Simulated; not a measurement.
What PBE0 and CCSD(T) cost for CHBTe

CHBTe (SMILES B=C=[Te]) has 4 atoms, and is taken here as neutral and with spin multiplicity 3, which need not be its ground state. A run at the CCSD(T)/def2-TZVPP level (126 basis functions) took 1.9 min, on 1 thread of an Intel Xeon at 2.5 GHz (Skylake/Cascade Lake).

Neighbour distances: C–Te 1.95 Å, B–C 1.38 Å, B–H 1.19 Å. Single points, run with an electronic-structure code. Settings: unrestricted; core potential. Hardware for each run: 1 thread of an Intel Xeon at 2.5 GHz (Skylake/Cascade Lake).

Method   Basis                       Energy (hartree)  Correlation energy (hartree)  Dipole (D)  Wall time  Notes
PBE0     def2-TZVPD (142 functions)  −331.42278        –                             0.30        14 s       also forces
CCSD(T)  def2-TZVPP (126 functions)  −330.75741        −0.69460                      –           1.9 min    6 frozen orbitals

No ratio is drawn from the two times, since the runs differ in settings.

The CCSD(T)/def2-TZVPP run was launched with:
    dft run input.yaml --threads 1 --pin off --max-ram 2610MiB --events-out events.jsonl --progress --plain --runs-dir runs

Each time is the wall time of a single run on a shared host, where other jobs can slow it. The times of the program are those of a development build of December 2026. Unless noted, its times include a search for a lower state from other starts. The results hold for the settings shown, and need not be converged.
